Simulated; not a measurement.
# Timings for LiH3O2: PBE and r²SCAN

The system is a crystal of composition LiH3O2. A run at the r²SCAN level (12 atoms, 6×6×8 k mesh) finished in 11 s, on 1 thread of an AMD EPYC 9R45 (Zen 5).

Cell: 12 atoms, space group C2/c, edges of 6.479, 6.479 and 3.355 Å, angles of 97°, 97° and 137.3°, 7.51 Å³ per atom. Single points with forces and stress, run with an electronic-structure code. Settings: a 6×6×8 k mesh; no spin polarisation. Hardware for each run: 1 thread of an AMD EPYC 9R45 (Zen 5).
- PBE (plane waves to 420 eV with PAW; also bands on a path, DOS, populations and fields on a grid): 27 s; gap 4.65 eV, pressure 0.0 GPa, largest force 0.003 eV/Å
- r²SCAN (plane waves to 500 eV with PAW): 11 s; gap 5.07 eV, pressure −3.2 GPa, largest force 0.420 eV/Å

No ratio is drawn from the two times, since the runs differ in settings.

The r²SCAN run was launched with `dft run input.yaml --threads 1 --pin off --max-ram 2560MiB --backend cpu --events-out ev --progress --plain --runs-dir out`.

Each time is the wall time of a single run on a shared host, where other jobs can slow it. The times of the program are those of a development build of December 2026. Gaps are read on the k mesh, which can miss the band edges. Results belong to these settings; their convergence is not shown here.
